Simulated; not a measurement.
# The cost of calculations on C3H6Ge

C3H6Ge (SMILES C#[C][GeH2][CH3]) has 10 atoms, and is taken here as neutral and with spin multiplicity 1. A run at the CCSD(T)/def2-TZVPP level (225 basis functions) finished in 1.8 min, on 4 threads of an Arm Neoverse V1.

Neighbour distances: Ge–C 1.91 to 1.95 Å, C–C 1.21 Å, Ge–H 1.54 Å, C–H 1.07 to 1.09 Å. Single points, computed with an electronic-structure code. Hardware for each run: 4 threads of an Arm Neoverse V1.

| Method | Basis | Energy (hartree) | Correlation energy (hartree) | HOMO–LUMO gap (eV) | Dipole (D) | Wall time | Notes |
| --- | --- | --- | --- | --- | --- | --- | --- |
| BLYP-D4 | def2-TZVPP (225 functions) | −2194.92117 | – | 6.05 | – | 1.7 s |  |
| revPBE-D4 | def2-TZVPP (225 functions) | −2194.73386 | – | 6.13 | – | 1.7 s |  |
| B97M-V | def2-TZVPP (225 functions) | −2194.52724 | – | 6.57 | – | 7.5 s |  |
| r²SCAN-D4 | def2-TZVPP (225 functions) | −2194.82639 | – | 6.63 | 0.82 | 3.9 s | also forces |
| HSE06-D4 | def2-TZVPP (225 functions) | −2194.49414 | – | 7.44 | – | 2.7 s |  |
| PBE0-D4 | def2-TZVPP (225 functions) | −2194.50144 | – | 8.22 | – | 2.4 s |  |
| ωB97X-V | def2-TZVPP (225 functions) | −2194.68470 | – | 12.64 | – | 6.5 s |  |
| PBE-QIDH | def2-TZVPP (225 functions) | −2194.15396 | – | – | – | 4.5 s | 12 frozen orbitals |
| MP2 | def2-QZVPP (440 functions) | −2193.53361 | −1.03481 | – | – | 18 s | 12 frozen orbitals |
| RPA@PBE | def2-TZVPP (225 functions) | −2193.60633 | −1.20825 | – | – | 4.1 s | 12 frozen orbitals |
| CCSD(T) | def2-TZVPP (225 functions) | −2193.25645 | −0.80448 | – | – | 1.8 min | 12 frozen orbitals |

At the same numerical settings on the same kind of machine, PBE-QIDH/def2-TZVPP took about 2.7 times as long as BLYP-D4/def2-TZVPP, RPA@PBE/def2-TZVPP about 2.4 times and CCSD(T)/def2-TZVPP about 63 times. No ratio to BLYP-D4/def2-TZVPP is drawn for r²SCAN-D4/def2-TZVPP or MP2/def2-QZVPP, since the runs differ in settings.

The CCSD(T)/def2-TZVPP run was launched with `dft run in.yaml --threads 4 --pin off --events-out ev --progress --plain --max-ram 10444MiB`.

Each time is the wall time of a single run on a host shared with other jobs, which makes it rough. The times of the program are those of a development build of December 2026. Unless noted, its times include a search for a lower state from other starts. The results hold for the settings shown, and need not be converged.
